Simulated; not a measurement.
# Timings for CH3MoO4: PBE, PBE-QIDH and more

CH3MoO4 has 9 atoms, and is taken here as neutral and with spin multiplicity 2. A run at the PBE-QIDH/def2-TZVPD level (264 basis functions) needed 24 s, on 4 threads of an Arm Neoverse V2, building on an earlier run. Every run below took under a minute.

Neighbour distances: Mo–O 1.75 to 1.95 Å, C–O 1.40 Å, C–H 1.12 Å. Single points, computed with an electronic-structure code. Settings: def2-TZVPD (264 functions); unrestricted; no search from other starts; core potential. Each one ran with 4 threads of an Arm Neoverse V2.

| Method | Energy (hartree) | Wall time | Notes |
| --- | --- | --- | --- |
| PBE-D4 | −408.95388 | 8.0 s | started from an earlier run |
| PBE0-D4 | −408.84514 | 30 s |  |
| PBE-QIDH | −408.68623 | 24 s | 5 frozen orbitals; started from an earlier run |

No ratio to PBE-D4 is drawn for PBE0-D4 or PBE-QIDH, because of different settings or a start from an earlier run. ⟨S²⟩ of the unrestricted determinant reaches 1.02, against 0.75 for a pure spin state.

The PBE-QIDH run was launched with `dft run in.yaml --threads 4 --pin off --events-out ev --progress --plain --max-ram 4787MiB`.

Times are wall-clock times, each measured once on a shared host, where other jobs can slow it. The times of the program are those of a development build of December 2026. Results belong to these settings; their convergence is not shown here.
